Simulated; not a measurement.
# How long does MP2 take for Zn3Te4?

Zn3Te4 has 7 atoms, and is taken here as neutral and with spin multiplicity 1. A run at the MP2/def2-SVP level (197 basis functions) took 13 s, on 4 threads of an Arm Neoverse V1, building on an earlier run. Every run below took under a minute.

Neighbour distances: Te–Te 2.82 to 2.83 Å, Zn–Te 2.50 to 3.09 Å, Zn–Zn 2.44 to 2.94 Å. Single points, run with an electronic-structure code. Settings: no search from other starts; core potential; started from an earlier run. Each run used 4 threads of an Arm Neoverse V1.
- PBE-D4 (def2-TZVP, 344 functions; also forces): 15 s; energy −6409.72778 hartree, HOMO–LUMO gap 1.33 eV, dipole 2.40 D
- r²SCAN-D4 (def2-TZVP, 344 functions): 26 s; energy −6410.90608 hartree, HOMO–LUMO gap 1.57 eV
- PBE0-D4 (def2-TZVP, 344 functions): 39 s; energy −6409.84156 hartree, HOMO–LUMO gap 2.90 eV
- r²SCANh-D4 (def2-TZVP, 344 functions): 48 s; energy −6410.81337 hartree, HOMO–LUMO gap 2.16 eV
- B2PLYP (def2-TZVP, 344 functions; 43 frozen orbitals): 53 s; energy −6408.89269 hartree
- MP2 (def2-SVP, 197 functions; 43 frozen orbitals): 13 s; energy −6402.21490 hartree, correlation energy −1.37061 hartree

No ratio to PBE-D4/def2-TZVP is drawn for the higher levels, since the runs differ in settings.

The MP2/def2-SVP run was launched with `dft run in.yaml --threads 4 --pin off --events-out ev --progress --plain --max-ram 4787MiB`.

Each time is the wall time of a single run on a shared host, where other jobs can slow it. The program was a development build of December 2026, and later builds may differ in speed. The results hold for the settings shown, and need not be converged.
